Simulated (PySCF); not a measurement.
# C4H7N at 5 levels of theory: results, times and hardware

C4H7N (SMILES [C-]#[N+]C(C)C) has 12 atoms, and is taken here as neutral and with spin multiplicity 1. An NMR calculation at the B3LYP/pcSseg-2 level (278 basis functions) finished in 48 s in PySCF, on 1 thread of an Arm Neoverse N1.

Neighbour distances: C–N 1.17 to 1.42 Å, C–C 1.52 Å, C–H 1.10 Å. NMR calculations, computed with PySCF 2.14.0 (with in-house routines). Settings: pcSseg-2 (278 functions); density fitting. Each run used 1 thread of an Arm Neoverse N1.
- OPBE: 62 s; mean C shielding 117.9 ppm, mean H shielding 29.60 ppm, HOMO–LUMO gap 6.39 eV
- PBE: 63 s; mean C shielding 110.8 ppm, mean H shielding 29.56 ppm, HOMO–LUMO gap 6.31 eV
- B3LYP: 48 s; mean C shielding 109.2 ppm, mean H shielding 29.77 ppm, HOMO–LUMO gap 8.24 eV
- PBE0: 46 s; mean C shielding 114.3 ppm, mean H shielding 29.66 ppm, HOMO–LUMO gap 8.78 eV
- mPW1PW91: 46 s; mean C shielding 113.6 ppm, mean H shielding 29.71 ppm, HOMO–LUMO gap 8.80 eV

With matching settings and hardware, PBE0 took about 0.73 times as long as PBE. A ratio under one can come from fewer iterations or a quieter host.

Each time is the wall time of a single run on a host shared with other jobs, which makes it rough. The results hold for the settings shown, and need not be converged.
